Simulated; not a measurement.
CH3GaSb: results and run times by method

CH3GaSb has 6 atoms, and is taken here with a charge of +1 and with spin multiplicity 3, which need not be its ground state. A run at the PBE0/def2-TZVPD level (174 basis functions) finished in 13 s, on 1 thread of an Intel Xeon 6975P-C (Granite Rapids). Every run below took under a minute.

Neighbour distances: C–Sb 2.20 Å, Ga–C 2.30 Å, Sb–H 1.74 Å, C–H 1.10 Å. Single points, run with an electronic-structure code. Settings: unrestricted. Each run used 1 thread of an Intel Xeon 6975P-C (Granite Rapids).

Method     Basis                    Energy (hartree)  Wall time  Notes
r²SCAN-D4  def2-SVP (87 functions)  −2204.46625       3.6 s      no search from other starts; core potential
HF         STO-3G (53 functions)    −8191.24324       28 s

No ratio is drawn from the two times, since the runs differ in settings. ⟨S²⟩ of the unrestricted determinant reaches 2.22, against 2.00 for a pure spin state.

Another geometry was used too. Neighbour distances: C–Sb 2.05 Å, Ga–C 2.24 Å, Sb–H 1.72 Å, C–H 1.10 Å. Single point, run with an electronic-structure code. Settings: def2-TZVPD (174 functions); unrestricted; core potential. PBE0 took 13 s on 1 thread of an Intel Xeon 6975P-C (Granite Rapids). Result: energy −2204.39503 hartree.

The PBE0/def2-TZVPD run was launched with:
    dft run input.yaml --threads 1 --pin off --max-ram 2610MiB --events-out events.jsonl --progress --plain --runs-dir runs

Times are wall-clock times, each measured once on a host shared with other jobs, which makes it rough. The program was a development build of December 2026, and later builds may differ in speed. Unless noted, its times include a search for a lower state from other starts. The results hold for the settings shown, and need not be converged.
